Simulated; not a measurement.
# Timings for GaAlSiH5F: HF and r²SCAN

GaAlSiH5F has 9 atoms, and is taken here as neutral and with spin multiplicity 1. A run at the r²SCAN-D4/def2-SVP level (107 basis functions) needed 1.2 s, on 2 threads of an Intel Xeon 6975P-C (Granite Rapids).

Neighbour distances include: Ga–Al 2.76 Å, Ga–F 2.19 Å, Al–Si 2.70 Å, Al–F 1.78 Å. Single points, computed with an electronic-structure code. Each run used 2 threads of an Intel Xeon 6975P-C (Granite Rapids).
- r²SCAN-D4 (def2-SVP, 107 functions; no search from other starts): 1.2 s; energy −2559.00182 hartree, HOMO–LUMO gap 2.43 eV
- HF (STO-3G, 46 functions): 0.73 s; energy −2526.26393 hartree

No cost ratio is given, since the runs differ in settings.

The r²SCAN-D4/def2-SVP run was launched with `dft run input.yaml --threads 2 --pin off --max-ram 4350MiB --events-out events.jsonl --progress --plain --runs-dir runs`.

Each time is the wall time of a single run on a shared host, where other jobs can slow it. The program was a development build of December 2026, and later builds may differ in speed. Unless noted, its times include a search for a lower state from other starts. The results hold for the settings shown, and need not be converged.
